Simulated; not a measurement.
# How long does CCSD(T) take for CH5B3?

CH5B3 has 9 atoms, and is taken here as neutral and with spin multiplicity 1. A run at the CCSD(T)/def2-TZVPP level (194 basis functions) finished in 45 s, on 2 threads of an Intel Xeon Platinum 8259CL (Cascade Lake).

Neighbour distances: B–C 1.54 Å, B–B 1.47 to 1.73 Å, C–H 1.09 Å, B–H 1.18 to 1.40 Å. Single points, run with an electronic-structure code. Settings: def2-TZVPP (194 functions). Each one ran with 2 threads of an Intel Xeon Platinum 8259CL (Cascade Lake).

| Method | Energy (hartree) | Correlation energy (hartree) | HOMO–LUMO gap (eV) | Wall time | Notes |
| --- | --- | --- | --- | --- | --- |
| PBE-D4 | −115.41910 | – | – | 3.0 s |  |
| r²SCAN-D4 | −115.52227 | – | – | 5.5 s |  |
| B3LYP-D4 | −115.62263 | – | – | 4.2 s |  |
| PBE0-D4 | −115.44212 | – | 4.89 | 4.0 s |  |
| ωB97M-V | −115.52908 | – | – | 12 s |  |
| CCSD(T) | −115.29576 | −0.55226 | – | 45 s | 4 frozen orbitals |

On like hardware and at like settings, r²SCAN-D4 took about 1.8 times as long as PBE-D4, ωB97M-V about 3.8 times and CCSD(T) about 15 times.

The CCSD(T) run was launched with `dft run in.yaml --threads 2 --pin off --events-out ev --progress --plain --max-ram 4352MiB`.

Each time is the wall time of a single run on a shared host, where other jobs can slow it. The program was a development build of December 2026, and later builds may differ in speed. Unless noted, its times include a search for a lower state from other starts. Results belong to these settings; their convergence is not shown here.
